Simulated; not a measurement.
# Timings for CHCl2F2Ge: HF and r²SCAN

CHCl2F2Ge (SMILES F[CH](Cl)[Ge]([F])[Cl]) has 7 atoms, and is taken here as neutral and with spin multiplicity 2. A run at the r²SCAN-D4/def2-SVP level (115 basis functions) took 5.4 s, on 2 threads of an Arm Neoverse V1.

Neighbour distances include: Ge–Cl 2.16 Å, Ge–F 1.84 Å, Ge–C 2.32 Å, C–Cl 1.71 Å. Single points, run with an electronic-structure code. Settings: unrestricted. Hardware for each run: 2 threads of an Arm Neoverse V1.

| Method | Basis | Energy (hartree) | Wall time | Notes |
| --- | --- | --- | --- | --- |
| r²SCAN-D4 | def2-SVP (115 functions) | −3234.91787 | 5.4 s | no search from other starts |
| HF | STO-3G (52 functions) | −3194.95801 | 0.68 s |  |

No cost ratio is given, since the runs differ in settings.

The r²SCAN-D4/def2-SVP run was launched with `dft run input.yaml --threads 2 --pin off --max-ram 4350MiB --events-out events.jsonl --progress --plain --runs-dir runs`.

Times are wall-clock times, each measured once on a shared host, where other jobs can slow it. The times of the program are those of a development build of December 2026. Unless noted, its times include a search for a lower state from other starts. The results hold for the settings shown, and need not be converged.
